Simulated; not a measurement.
# Timings for CH5AlSe: HF and r²SCAN

CH5AlSe has 8 atoms, and is taken here with a charge of +1 and with spin multiplicity 2. A run at the r²SCAN-D4/def2-SVP level (89 basis functions) took 2.9 s, on 2 threads of an Arm Neoverse V1. Every run below took under ten seconds.

Neighbour distances: Al–C 1.98 Å, Se–H 1.46 Å, C–H 1.10 Å. No bond of normal length joins CH3Al and H2Se, which come within 3.05 Å. Single points, computed with an electronic-structure code. Settings: unrestricted. Each run used 2 threads of an Arm Neoverse V1.
- r²SCAN-D4 (def2-SVP, 89 functions; no search from other starts): 2.9 s; energy −2684.33495 hartree
- HF (STO-3G, 37 functions): 0.20 s; energy −2652.69441 hartree

No cost ratio is given, since the runs differ in settings.

The r²SCAN-D4/def2-SVP run was launched with `dft run input.yaml --threads 2 --pin off --max-ram 4350MiB --events-out events.jsonl --progress --plain --runs-dir runs`.

Times are wall-clock times, each measured once on a host shared with other jobs, which makes it rough. The times of the program are those of a development build of December 2026. Unless noted, its times include a search for a lower state from other starts. Results belong to these settings; their convergence is not shown here.
